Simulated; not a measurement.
# How long does CCSD(T) take for GaSi2H2OF?

GaSi2H2OF has 7 atoms, and is taken here as neutral and with spin multiplicity 1. A run at the CCSD(T)/def2-SVP level (106 basis functions) took 5.1 s, on 2 threads of an Intel Xeon 6975P-C (Granite Rapids). Every run below took under ten seconds.

Neighbour distances include: Ga–Si 2.67 Å, Ga–O 2.11 Å, Si–Si 2.63 Å, Si–F 1.69 Å. Single points, computed with an electronic-structure code. Each run used 2 threads of an Intel Xeon 6975P-C (Granite Rapids).
- MP2 (def2-TZVPP, 222 functions; 21 frozen orbitals): 5.1 s; energy −2677.67254 hartree, correlation energy −0.92165 hartree
- CCSD(T) (def2-SVP, 106 functions; 21 frozen orbitals): 5.1 s; energy −2676.86871 hartree, correlation energy −0.79863 hartree

No ratio is drawn from the two times, since the runs differ in settings.

The CCSD(T)/def2-SVP run was launched with `dft run input.yaml --threads 2 --pin off --max-ram 4350MiB --events-out events.jsonl --progress --plain --runs-dir runs`.

Times are wall-clock times, each measured once on a host shared with other jobs, which makes it rough. The times of the program are those of a development build of December 2026. Unless noted, its times include a search for a lower state from other starts. The results hold for the settings shown, and need not be converged.
